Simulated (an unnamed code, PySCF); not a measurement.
# What r²SCAN cost for CH4O2S

CH4O2S (SMILES CS(=O)O) has 8 atoms, and is taken here as neutral and with spin multiplicity 1.

Neighbour distances: S–O 1.45 to 1.68 Å, C–S 1.84 Å, O–H 0.96 Å, C–H 1.08 Å. Single points, computed with the unnamed code. Each run used 2 threads of an Arm Neoverse V1.

| Method | Basis | Energy (hartree) | Wall time | Notes |
| --- | --- | --- | --- | --- |
| r²SCAN-D4 | def2-SVP (80 functions) | −588.69714 | 1.2 s | no search from other starts |
| HF | STO-3G (28 functions) | −580.38131 | 0.10 s |  |

No cost ratio is given, since the runs differ in settings.

Another geometry was used too. Neighbour distances: S–O 1.48 to 1.68 Å, C–S 1.80 Å, O–H 0.97 Å, C–H 1.10 Å. NMR calculation, run with PySCF 2.14.0 (with in-house routines). Settings: pcSseg-1 (95 functions); density fitting; PBE0. Result: mean C shielding 137.7 ppm, mean H shielding 28.52 ppm, HOMO–LUMO gap 7.10 eV.

The r²SCAN-D4/def2-SVP run was launched with `dft run input.yaml --threads 2 --pin off --max-ram 4350MiB --events-out events.jsonl --progress --plain --runs-dir runs`.

Each time is the wall time of a single run on a host shared with other jobs, which makes it rough. The unnamed code was a development build of December 2026, and later builds may differ in speed. Unless noted, its times include a search for a lower state from other starts. Results belong to these settings; their convergence is not shown here.
